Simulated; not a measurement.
Timings for CH2SSiSn: HF and r²SCAN

CH2SSiSn (SMILES [CH2]=[Sn]=[Si]=S) has 6 atoms, and is taken here as neutral and with spin multiplicity 1. A run at the r²SCAN-D4/def2-SVP level (86 basis functions) needed 5.1 s, on 1 thread of an Intel Xeon at 2.5 GHz (Skylake/Cascade Lake). Every run below took under ten seconds.

Neighbour distances: Sn–Si 2.53 Å, Sn–C 2.05 Å, Si–S 1.99 Å, C–H 1.08 Å. Single points, computed with an electronic-structure code. Each run used 1 thread of an Intel Xeon at 2.5 GHz (Skylake/Cascade Lake).

Method     Basis                    Energy (hartree)  Wall time  Notes
r²SCAN-D4  def2-SVP (86 functions)  −941.00411        5.1 s      no search from other starts; core potential
HF         STO-3G (52 functions)    −6680.47856       2.9 s

No cost ratio is given, since the runs differ in settings.

The r²SCAN-D4/def2-SVP run was launched with:
    dft run input.yaml --threads 1 --pin off --max-ram 2610MiB --events-out events.jsonl --progress --plain --runs-dir runs

Times are wall-clock times, each measured once on a host shared with other jobs, which makes it rough. The program was a development build of December 2026, and later builds may differ in speed. Unless noted, its times include a search for a lower state from other starts. Results belong to these settings; their convergence is not shown here.
